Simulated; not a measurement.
# What HF and r²SCAN cost for GeNH4S

GeNH4S has 7 atoms, and is taken here with a charge of +1 and with spin multiplicity 1. A run at the r²SCAN-D4/def2-SVP level (84 basis functions) needed 1.9 s, on 1 thread of an Intel Xeon Platinum 8259CL (Cascade Lake). Every run below took under ten seconds.

Neighbour distances: Ge–N 1.74 Å, S–H 1.33 Å, N–H 1.02 to 1.07 Å. No bond of normal length joins GeNH2 and H2S, which come within 2.08 Å. Single points, computed with an electronic-structure code. Each run used 1 thread of an Intel Xeon Platinum 8259CL (Cascade Lake).
- r²SCAN-D4 (def2-SVP, 84 functions; no search from other starts): 1.9 s; energy −2531.58803 hartree
- HF (STO-3G, 36 functions): 0.28 s; energy −2500.80285 hartree

No cost ratio is given, since the runs differ in settings.

The r²SCAN-D4/def2-SVP run was launched with `dft run input.yaml --threads 1 --pin off --max-ram 2610MiB --events-out events.jsonl --progress --plain --runs-dir runs`.

Times are wall-clock times, each measured once on a shared host, where other jobs can slow it. The times of the program are those of a development build of December 2026. Unless noted, its times include a search for a lower state from other starts. Results belong to these settings; their convergence is not shown here.
